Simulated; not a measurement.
# LaB2Sb3: results and run times by method

The system is a crystal of composition LaB2Sb3. A relaxation of cell and atoms at the r²SCAN+rVV10 level (6 atoms, 8×8×8 k mesh) finished in 5.0 min, on 2 threads of an Arm Neoverse V2. Every run below took under ten minutes.

Starting cell: 6 atoms, space group Immm, edges of 6.989 Å, angles of 150.8°, 125.7° and 62.8°, 22.33 Å³ per atom. Relaxation of cell and atoms, computed with an electronic-structure code. Further output: fields on a grid. Settings: plane waves to 500 eV with PAW; an 8×8×8 k mesh; no spin polarisation. r²SCAN+rVV10 took 5.0 min on 2 threads of an Arm Neoverse V2. Result: relaxed volume 23.03 Å³/atom, no gap.

Starting cell: 6 atoms, space group P1, edges of 6.899, 6.985 and 6.933 Å, angles of 150.3°, 125.3° and 63.7°, 22.27 Å³ per atom. Relaxation of cell and atoms, computed with an electronic-structure code. Settings: plane waves to 420 eV with PAW; a 6×6×6 k mesh; no spin polarisation. PBEsol took 6.6 min on 2 threads of an Arm Neoverse V2. Result: relaxed volume 21.13 Å³/atom, no gap.

The r²SCAN+rVV10 run was launched with `dft run input.yaml --threads 2 --pin off --max-ram 2211MiB --backend cpu --events-out ev --progress --plain --runs-dir out`.

Each time is the wall time of a single run on a host shared with other jobs, which makes it rough. The program was a development build of December 2026, and later builds may differ in speed. The results hold for the settings shown, and need not be converged.
